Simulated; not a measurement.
# How long does CCSD(T) take for C3H10NTa?

C3H10NTa has 15 atoms, and is taken here as neutral and with spin multiplicity 1. A run at the CCSD(T)/def2-SVP level (138 basis functions) took 80 s, on 2 threads of an Arm Neoverse V1. Every run below took under five minutes.

Neighbour distances include: Ta–N 1.91 Å, Ta–C 2.13 Å, C–N 1.41 Å, C–C 1.51 Å. Single points, run with an electronic-structure code. Settings: core potential. Each run used 2 threads of an Arm Neoverse V1.
- MP2 (def2-TZVPP, 320 functions; 4 frozen orbitals): 24 s; energy −231.43324 hartree, correlation energy −1.16581 hartree
- CCSD(T) (def2-SVP, 138 functions; 4 frozen orbitals): 80 s; energy −231.04234 hartree, correlation energy −0.99446 hartree

No ratio is drawn from the two times, since the runs differ in settings.

The CCSD(T)/def2-SVP run was launched with `dft run input.yaml --threads 2 --pin off --max-ram 6090MiB --events-out events.jsonl --progress --plain --runs-dir runs`.

Times are wall-clock times, each measured once on a shared host, where other jobs can slow it. The times of the program are those of a development build of December 2026. Unless noted, its times include a search for a lower state from other starts. The results hold for the settings shown, and need not be converged.
